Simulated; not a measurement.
# How long does B3LYP take for ZnPH5O2?

ZnPH5O2 has 9 atoms, and is taken here as neutral and with spin multiplicity 1. A geometry optimisation at the B3LYP-D4/def2-SVP level (102 basis functions) finished in 58 s, on 2 threads of an Intel Xeon 6975P-C (Granite Rapids). Every run below took under a minute.

Neighbour distances at the start: Zn–P 2.29 Å, Zn–O 1.79 Å, P–H 1.43 Å, O–H 0.97 to 0.99 Å. No bond of normal length joins ZnPH3O and H2O, which come within 2.62 Å. Geometry optimisation, run with an electronic-structure code. Settings: def2-SVP (102 functions). B3LYP-D4 took 58 s on 2 threads of an Intel Xeon 6975P-C (Granite Rapids). Result: energy −2273.83556 hartree, dipole 2.18 D.

Neighbour distances at the start: Zn–P 2.29 Å, Zn–O 1.79 Å, P–H 1.44 Å, O–H 0.97 to 0.99 Å. No bond of normal length joins ZnPH3O and H2O, which come within 2.62 Å. Geometry optimisation, run with an electronic-structure code. Settings: def2-SVP (102 functions). PBE-D4 took 54 s on 2 threads of an Arm Neoverse V1. Result: energy −2273.16364 hartree, dipole 1.84 D.

The B3LYP-D4 run was launched with `dft run input.yaml --threads 2 --pin off --max-ram 3072MiB --backend cpu --events-out ev --progress --plain --runs-dir out`.

Times are wall-clock times, each measured once on a host shared with other jobs, which makes it rough. The times of the program are those of a development build of December 2026. Unless noted, its times include a search for a lower state from other starts. Results belong to these settings; their convergence is not shown here.
